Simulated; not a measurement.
# C2H4N2Si at 2 levels of theory: results, times and hardware

C2H4N2Si has 9 atoms, and is taken here with a charge of +1 and with spin multiplicity 2. A run at the MP2/def2-SVPD level (136 basis functions) took 21 s, on 2 threads of an Arm Neoverse V1.

Neighbour distances include: Si–N 1.73 Å, Si–C 1.71 to 1.79 Å, C–N 1.22 Å, Si–H 1.41 Å. The geometry need not be a minimum. Single point, run with an electronic-structure code. Settings: cc-pVTZ (210 functions); restricted open-shell; density fitting. PBE0-D3(BJ)-ATM took 16 s on 2 threads of an Arm Neoverse V1. Result: energy −476.92376 hartree.

Another geometry was used too. Neighbour distances include: Si–N 1.89 Å, Si–C 1.87 to 1.96 Å, C–N 1.33 to 1.34 Å, Si–H 1.55 Å. The geometry need not be a minimum. Single point, run with an electronic-structure code. Settings: def2-SVPD (136 functions); unrestricted. MP2 (no frozen orbitals) took 21 s on 2 threads of an Arm Neoverse V1. Result: energy −475.92893 hartree, correlation energy −0.65349 hartree.

⟨S²⟩ of the unrestricted determinant reaches 1.32, against 0.75 for a pure spin state.

The MP2/def2-SVPD run was launched with `dft run in.yaml --threads 2 --pin off --events-out ev --progress --plain --max-ram 4352MiB`.

Each time is the wall time of a single run on a host shared with other jobs, which makes it rough. The times of the program are those of a development build of December 2026. Unless noted, its times include a search for a lower state from other starts. The results hold for the settings shown, and need not be converged.
